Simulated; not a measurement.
How long does CCSD(T) take for CH3BrOSSi?

CH3BrOSSi (SMILES S[SiH]1OC1Br) has 8 atoms, and is taken here as neutral and with spin multiplicity 1. A run at the CCSD(T)/def2-TZVPP level (236 basis functions) finished in 45 s, on 4 threads of an Intel Xeon 6975P-C (Granite Rapids). Every run below took under a minute.

Neighbour distances include: C–Br 1.93 Å, Si–S 2.11 Å, Si–O 1.66 Å, Si–C 1.80 Å. Single points, run with an electronic-structure code. Each one ran with 4 threads of an Intel Xeon 6975P-C (Granite Rapids).

Method      Basis                         Energy (hartree)  Correlation energy (hartree)  HOMO–LUMO gap (eV)  Dipole (D)  Wall time  Notes
LDA         def2-TZVPP (236 functions)    −3370.08823       –                             4.44                –           0.85 s
revPBE-D4   def2-TZVPP (236 functions)    −3376.69925       –                             4.51                –           1.3 s
B97M-V      def2-TZVPP (236 functions)    −3376.40426       –                             5.01                –           4.2 s
r²SCAN-D4   def2-TZVPP (236 functions)    −3376.94070       –                             4.95                3.08        2.5 s      also forces
HF          x2c-TZVPPall (236 functions)  −3407.21994       –                             –                   3.53        1.4 s      density fitting; also forces
HSE06-D4    def2-TZVPP (236 functions)    −3376.37114       –                             5.77                –           2.3 s
PBE0-D4     def2-TZVPP (236 functions)    −3376.38614       –                             6.54                –           2.1 s
r²SCAN0-D4  def2-TZVPP (236 functions)    −3376.91159       –                             6.83                –           3.1 s
B2PLYP      def2-TZVPP (236 functions)    −3376.34946       –                             –                   –           3.3 s      21 frozen orbitals
MP2         def2-QZVPP (433 functions)    −3374.85007       −1.33906                      –                   –           14 s       21 frozen orbitals
RPA@PBE     def2-TZVPP (236 functions)    −3374.89389       −1.53041                      –                   –           2.9 s      21 frozen orbitals
CCSD(T)     def2-TZVPP (236 functions)    −3374.47941       −1.04356                      –                   –           45 s       21 frozen orbitals

At the same numerical settings on the same kind of machine, B2PLYP/def2-TZVPP took about 2.5 times as long as revPBE-D4/def2-TZVPP, RPA@PBE/def2-TZVPP about 2.2 times and CCSD(T)/def2-TZVPP about 35 times. No ratio to revPBE-D4/def2-TZVPP is drawn for r²SCAN-D4/def2-TZVPP or MP2/def2-QZVPP, since the runs differ in settings.

The CCSD(T)/def2-TZVPP run was launched with:
    dft run in.yaml --threads 4 --pin off --events-out ev --progress --plain --max-ram 10444MiB

Each time is the wall time of a single run on a host shared with other jobs, which makes it rough. The program was a development build of December 2026, and later builds may differ in speed. Unless noted, its times include a search for a lower state from other starts. Results belong to these settings; their convergence is not shown here.
